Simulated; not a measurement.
# How long does PBE0 take for Si6F6?

Si6F6 has 12 atoms, and is taken here as neutral and with spin multiplicity 3, which need not be its ground state. A run at the PBE0-D4/def2-TZVP level (408 basis functions) finished in 9.3 min, on 4 threads of an Arm Neoverse V1.

Neighbour distances: Si–Si 2.38 to 2.42 Å, Si–F 1.63 Å. Single points, computed with an electronic-structure code. Settings: def2-TZVP (408 functions); unrestricted; no search from other starts. Hardware for each run: 4 threads of an Arm Neoverse V1.
- PBE-D4 (started from an earlier run): 67 s; energy −2335.23516 hartree
- r²SCAN-D4 (started from an earlier run): 4.5 min; energy −2336.24283 hartree
- PBE0-D4: 9.3 min; energy −2335.35291 hartree

No ratio to PBE-D4 is drawn for r²SCAN-D4 or PBE0-D4, because of different settings or a start from an earlier run.

The PBE0-D4 run was launched with `dft run in.yaml --threads 4 --pin off --events-out ev --progress --plain --max-ram 6963MiB`.

Each time is the wall time of a single run on a shared host, where other jobs can slow it. The times of the program are those of a development build of December 2026. The results hold for the settings shown, and need not be converged.
